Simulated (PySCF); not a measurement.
Timings for CCl2: PBE, CCSD(T) and more

CCl2 has 3 atoms, and is taken here with a charge of −1 and with spin multiplicity 2. A run at the CCSD(T)/def2-SVPD level (74 basis functions) took 32 s in PySCF, on 1 thread of an Intel Xeon Platinum 8488C (Sapphire Rapids). Every run below took under five minutes.

Neighbour distances: C–Cl 1.86 Å. Single points, run with PySCF 2.14.0. Settings: unrestricted; density fitting. Hardware for each run: 1 thread of an Intel Xeon Platinum 8488C (Sapphire Rapids).

Method     Basis                        Energy (hartree)  Correlation energy (hartree)  Wall time  Notes
PBE-D4     def2-TZVPPD (139 functions)  −958.08427        –                             13 s
SVWN5      def2-TZVPPD (139 functions)  −955.18708        –                             6.9 s
r²SCAN-D4  def2-TZVPPD (139 functions)  −958.42041        –                             22 s
B3LYP-D4   def2-TZVPPD (139 functions)  −958.53607        –                             13 s
PBE0-D4    def2-TZVPPD (139 functions)  −958.15168        –                             77 s
ωB97M-V    def2-TZVPPD (139 functions)  −958.43796        –                             38 s
B2PLYP     def2-TZVPPD (139 functions)  −958.20486        –                             62 s       11 frozen orbitals
MP2        def2-TZVPPD (139 functions)  −957.36766        −0.52442                      24 s       11 frozen orbitals
CCSD(T)    def2-SVPD (74 functions)     −956.95462        −0.46015                      32 s       11 frozen orbitals

At the same numerical settings on the same kind of machine, ωB97M-V/def2-TZVPPD took about 2.9 times as long as PBE-D4/def2-TZVPPD, B2PLYP/def2-TZVPPD about 4.7 times and MP2/def2-TZVPPD about 1.8 times. No ratio to PBE-D4/def2-TZVPPD is drawn for CCSD(T)/def2-SVPD, since the runs differ in settings. The highest filled level lies above zero in at least one run, where the extra charge is then held only by the finite basis.

The CCSD(T)/def2-SVPD run was launched with:
    python input.py

Each time is the wall time of a single run on a host shared with other jobs, which makes it rough. Results belong to these settings; their convergence is not shown here.
